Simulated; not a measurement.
Timings for B3N4H7S: r²SCAN, CCSD(T) and more

B3N4H7S (SMILES NB1NBNBN1S) has 15 atoms, and is taken here as neutral and with spin multiplicity 1. A run at the CCSD(T)/def2-SVP level (151 basis functions) finished in 2.8 min, on 2 threads of an AMD EPYC (Zen 3). Every run below took under five minutes.

Neighbour distances include: N–S 1.73 Å, B–N 1.41 to 1.47 Å, S–H 1.36 Å, N–H 1.01 Å. Single points, computed with an electronic-structure code. Hardware for each run: 2 threads of an AMD EPYC (Zen 3).

Method   Basis                       Energy (hartree)  Correlation energy (hartree)  Wall time  Notes
MP2      def2-TZVPP (357 functions)  −695.15744        −1.28614                      49 s       12 frozen orbitals
CCSD(T)  def2-SVP (151 functions)    −694.52775        −1.12994                      2.8 min    12 frozen orbitals

No ratio is drawn from the two times, since the runs differ in settings.

Another geometry was used too. Neighbour distances include: N–S 1.73 Å, B–N 1.40 to 1.45 Å, S–H 1.35 Å, N–H 1.00 to 1.01 Å. Single point, run with an electronic-structure code. Settings: def2-SVP (151 functions); no search from other starts. r²SCAN-D4 took 9.3 s on 2 threads of an AMD EPYC (Zen 3). Result: energy −695.69597 hartree, HOMO–LUMO gap 5.61 eV.

The CCSD(T)/def2-SVP run was launched with:
    dft run input.yaml --threads 2 --pin off --max-ram 5220MiB --events-out events.jsonl --progress --plain --runs-dir runs

Each time is the wall time of a single run on a shared host, where other jobs can slow it. The times of the program are those of a development build of December 2026. Unless noted, its times include a search for a lower state from other starts. The results hold for the settings shown, and need not be converged.
